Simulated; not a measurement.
# What BLYP and CCSD(T) cost for CHAlOS

CHAlOS has 5 atoms, and is taken here as neutral and with spin multiplicity 1. A run at the CCSD(T)/def2-TZVPP level (160 basis functions) finished in 20 s, on 2 threads of an Arm Neoverse V1. Every run below took under a minute.

Neighbour distances: Al–S 2.03 Å, Al–C 2.08 Å, C–O 1.13 Å, Al–H 1.57 Å. Single points, run with an electronic-structure code. Hardware for each run: 2 threads of an Arm Neoverse V1.

| Method | Basis | Energy (hartree) | Correlation energy (hartree) | HOMO–LUMO gap (eV) | Dipole (D) | Wall time | Notes |
| --- | --- | --- | --- | --- | --- | --- | --- |
| BLYP-D4 | def2-TZVPP (160 functions) | −754.63436 | – | 2.05 | – | 1.4 s |  |
| revPBE-D4 | def2-TZVPP (160 functions) | −754.48958 | – | 2.12 | – | 1.4 s |  |
| B97M-V | def2-TZVPP (160 functions) | −754.45606 | – | 2.43 | – | 5.5 s |  |
| r²SCAN-D4 | def2-TZVPP (160 functions) | −754.52148 | – | 2.40 | 3.67 | 3.8 s | also forces |
| CAM-B3LYP-D4 | def2-TZVPP (160 functions) | −754.59962 | – | 6.08 | – | 2.4 s |  |
| HSE06-D4 | def2-TZVPP (160 functions) | −754.23220 | – | 3.13 | – | 2.3 s |  |
| PBE0-D4 | def2-TZVPP (160 functions) | −754.25044 | – | 3.89 | – | 1.9 s |  |
| PBE-QIDH | def2-TZVPP (160 functions) | −754.05171 | – | – | – | 3.8 s | 12 frozen orbitals |
| MP2 | def2-QZVPP (284 functions) | −753.52734 | −0.65787 | – | – | 9.5 s | 12 frozen orbitals |
| RPA@PBE | def2-TZVPP (160 functions) | −753.78043 | −0.99270 | – | – | 4.4 s | 12 frozen orbitals |
| CCSD(T) | def2-TZVPP (160 functions) | −753.50955 | −0.66289 | – | – | 20 s | 12 frozen orbitals |

At the same numerical settings on the same kind of machine, PBE-QIDH/def2-TZVPP took about 2.6 times as long as BLYP-D4/def2-TZVPP, RPA@PBE/def2-TZVPP about 3.0 times and CCSD(T)/def2-TZVPP about 14 times. No ratio to BLYP-D4/def2-TZVPP is drawn for r²SCAN-D4/def2-TZVPP or MP2/def2-QZVPP, since the runs differ in settings.

The CCSD(T)/def2-TZVPP run was launched with `dft run in.yaml --threads 2 --pin off --events-out ev --progress --plain --max-ram 4352MiB`.

Times are wall-clock times, each measured once on a host shared with other jobs, which makes it rough. The program was a development build of December 2026, and later builds may differ in speed. Unless noted, its times include a search for a lower state from other starts. The results hold for the settings shown, and need not be converged.
